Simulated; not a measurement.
# CHGaO: results and run times by method

CHGaO has 4 atoms, and is taken here with a charge of +1 and with spin multiplicity 4, which need not be its ground state. A run at the CCSDT(Q)/cc-pVDZ level (60 basis functions) needed 85 s, on 1 thread of an Arm Neoverse V1. Every run below took under five minutes.

Neighbour distances: Ga–C 1.93 Å, C–O 1.15 Å, Ga–H 1.56 Å. Single points, run with an electronic-structure code. Each one ran with 1 thread of an Arm Neoverse V1.

| Method | Basis | Energy (hartree) | Correlation energy (hartree) | Wall time | Notes |
| --- | --- | --- | --- | --- | --- |
| PBE | cc-pVDZ (60 functions) | −2037.81287 | – | 7.0 s | unrestricted |
| revPBE | cc-pVDZ (60 functions) | −2038.06414 | – | 7.0 s | unrestricted |
| r²SCAN | cc-pVDZ (60 functions) | −2038.15730 | – | 11 s | unrestricted |
| HF | cc-pVDZ (60 functions) | −2036.05864 | – | 4.7 s | unrestricted |
| B3LYP | cc-pVDZ (60 functions) | −2038.26515 | – | 3.0 s | unrestricted |
| PBE0 | cc-pVDZ (60 functions) | −2037.84132 | – | 3.2 s | unrestricted |
| ωB97M-V | cc-pVDZ (60 functions) | −2038.07445 | – | 15 s | unrestricted |
| B2PLYP | cc-pVDZ (60 functions) | −2037.70608 | – | 4.1 s | 16 frozen orbitals; unrestricted |
| RPA@PBE | cc-pVDZ (60 functions) | −2036.53256 | −0.54192 | 13 s | 16 frozen orbitals; unrestricted |
| MRCISD+Q(7,7) | STO-3G (29 functions) | −2012.75066 | – | 6.0 s | frozen core; restricted open-shell |
| CCSD(T) | cc-pVDZ (60 functions) | −2036.40413 | −0.34549 | 23 s | 16 frozen orbitals; unrestricted |
| CCSDT(Q) | cc-pVDZ (60 functions) | −2036.40748 | −0.34883 | 85 s | 16 frozen orbitals; unrestricted |

No ratio to PBE/cc-pVDZ is drawn for the higher levels, because of different settings or searches for a lower state. CCSDT(Q)/cc-pVDZ lies 3.35 millihartree below CCSD(T)/cc-pVDZ.

The CCSDT(Q)/cc-pVDZ run was launched with `dft run in.yaml --threads 1 --pin off --events-out ev --progress --plain --max-ram 2393MiB`.

Times are wall-clock times, each measured once on a shared host, where other jobs can slow it. The times of the program are those of a development build of December 2026. Unless noted, its times include a search for a lower state from other starts. Results belong to these settings; their convergence is not shown here.
